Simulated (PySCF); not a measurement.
# How long does B3LYP take for C7H5F2NO2?

C7H5F2NO2 (SMILES Cc1cc(F)c([N+](=O)[O-])cc1F) has 17 atoms, and is taken here as neutral and with spin multiplicity 1. An NMR calculation at the B3LYP/pcSseg-1 level (229 basis functions) took 59 s in PySCF, on 1 thread of an AMD EPYC 9R14 (Zen 4).

Neighbour distances include: C–F 1.33 to 1.34 Å, N–O 1.21 Å, C–N 1.45 Å, C–C 1.38 to 1.49 Å. NMR calculations, computed with PySCF 2.14.0 (with in-house routines). Settings: pcSseg-1 (229 functions); density fitting. Each run used 1 thread of an AMD EPYC 9R14 (Zen 4).
- PBE: 90 s; mean C shielding 58.9 ppm, mean H shielding 27.11 ppm, HOMO–LUMO gap 3.23 eV
- B3LYP: 59 s; mean C shielding 55.6 ppm, mean H shielding 27.21 ppm, HOMO–LUMO gap 4.79 eV
- PBE0 (also fields on a grid): 80 s; mean C shielding 61.8 ppm, mean H shielding 27.04 ppm, HOMO–LUMO gap 5.20 eV

No ratio to PBE is drawn for B3LYP or PBE0, because of different settings or possibly different loads on the hosts. A busy host probably lengthened the runs of PBE, B3LYP and PBE0.

Times are wall-clock times, each measured once on a host shared with other jobs, which makes it rough. The results hold for the settings shown, and need not be converged.
